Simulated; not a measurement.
# How long does r²SCAN take for TiCl3?

The system is a crystal of composition TiCl3. A run at the r²SCAN level (8 atoms, 8×8×6 k mesh) took 5.3 min, on 1 thread of an Intel Xeon 6975P-C (Granite Rapids). Every run below took under ten minutes.

Cell: 8 atoms, space group C2/m, edges of 6.032, 6.032 and 6.170 Å, angles of 90.1°, 90.1° and 120.4°, 24.21 Å³ per atom. Single points with forces, stress, populations and fields on a grid, computed with an electronic-structure code. Settings: an 8×8×6 k mesh; spin-polarised.

| Method | Basis | Gap (eV) | Pressure (GPa) | Largest force (eV/Å) | Net moment (μB) | Wall time | Hardware |
| --- | --- | --- | --- | --- | --- | --- | --- |
| PBE-D3(BJ) | PAW, 420 eV | none | −0.8 | 0.042 | 2.00 | 4.6 min | 2 threads, Intel Xeon at 2.5 GHz (Skylake/Cascade Lake) |
| r²SCAN | PAW, 500 eV | 0.09 | −0.1 | 0.023 | 2.00 | 5.3 min | 1 thread, Intel Xeon 6975P-C (Granite Rapids) |

No ratio is drawn from the two times, since the runs differ in hardware and settings.

The r²SCAN run was launched with `dft run input.yaml --threads 1 --pin off --max-ram 2560MiB --backend cpu --events-out ev --progress --plain --runs-dir out`.

Each time is the wall time of a single run on a host shared with other jobs, which makes it rough. The program was a development build of December 2026, and later builds may differ in speed. With spin, its times can include a search for a lower state. Gaps are read on the k mesh, which can miss the band edges. Some runs may not have reached the lowest state. The results hold for the settings shown, and need not be converged.
